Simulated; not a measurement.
# C3H4FGeNS at 3 levels of theory: results, times and hardware

C3H4FGeNS (SMILES Fc1n[c]([GeH3])cs1) has 11 atoms, and is taken here as neutral and with spin multiplicity 1. A run at the CCSD(T)/def2-SVP level (140 basis functions) finished in 78 s, on 2 threads of an Intel Xeon at 2.5 GHz (Skylake/Cascade Lake). Every run below took under five minutes.

Neighbour distances include: Ge–C 1.95 Å, C–S 1.73 to 1.74 Å, C–F 1.31 Å, C–N 1.28 to 1.38 Å. Single points, computed with an electronic-structure code. Hardware for each run: 2 threads of an Intel Xeon at 2.5 GHz (Skylake/Cascade Lake).
- MP2 (def2-TZVPP, 301 functions; 19 frozen orbitals): 37 s; energy −2744.14663 hartree, correlation energy −1.34432 hartree
- CCSD(T) (def2-SVP, 140 functions; 19 frozen orbitals): 78 s; energy −2743.24358 hartree, correlation energy −1.16595 hartree

No ratio is drawn from the two times, since the runs differ in settings.

Another geometry was used too. Neighbour distances include: Ge–C 1.94 Å, C–S 1.73 to 1.75 Å, C–F 1.32 Å, C–N 1.27 to 1.36 Å. Single point, computed with an electronic-structure code. Settings: def2-SVP (140 functions); no search from other starts. r²SCAN-D4 took 8.8 s on 2 threads of an Intel Xeon at 2.5 GHz (Skylake/Cascade Lake). Result: energy −2745.72988 hartree, HOMO–LUMO gap 4.82 eV.

The CCSD(T)/def2-SVP run was launched with `dft run input.yaml --threads 2 --pin off --max-ram 5220MiB --events-out events.jsonl --progress --plain --runs-dir runs`.

Times are wall-clock times, each measured once on a host shared with other jobs, which makes it rough. The times of the program are those of a development build of December 2026. Unless noted, its times include a search for a lower state from other starts. Results belong to these settings; their convergence is not shown here.
